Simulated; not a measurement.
What r²SCAN and CCSD(T) cost for C3H9BOSi

C3H9BOSi (SMILES C[SiH]1[BH2-][O+]=CC1) has 15 atoms, and is taken here as neutral and with spin multiplicity 1. A run at the CCSD(T)/def2-SVP level (133 basis functions) took 61 s, on 2 threads of an AMD EPYC (Zen 3). Every run below took under five minutes.

Neighbour distances include: Si–C 1.89 to 1.98 Å, B–Si 2.04 Å, C–O 1.25 Å, B–O 1.61 Å. Single points, computed with an electronic-structure code. Hardware for each run: 2 threads of an AMD EPYC (Zen 3).

Method   Basis                       Energy (hartree)  Correlation energy (hartree)  Wall time  Notes
MP2      def2-TZVPP (323 functions)  −508.37581        −0.97807                      28 s       10 frozen orbitals
CCSD(T)  def2-SVP (133 functions)    −507.93590        −0.88847                      61 s       10 frozen orbitals

No cost ratio is given, since the runs differ in settings.

Another geometry was used too. Neighbour distances include: Si–C 1.91 to 2.02 Å, B–Si 2.00 Å, C–O 1.25 Å, B–O 1.55 Å. Single point, run with an electronic-structure code. Settings: def2-SVP (133 functions); no search from other starts. r²SCAN-D4 took 6.0 s on 2 threads of an AMD EPYC (Zen 3). Result: energy −508.87822 hartree, HOMO–LUMO gap 3.35 eV.

The CCSD(T)/def2-SVP run was launched with:
    dft run input.yaml --threads 2 --pin off --max-ram 5220MiB --events-out events.jsonl --progress --plain --runs-dir runs

Each time is the wall time of a single run on a host shared with other jobs, which makes it rough. The program was a development build of December 2026, and later builds may differ in speed. Unless noted, its times include a search for a lower state from other starts. Results belong to these settings; their convergence is not shown here.
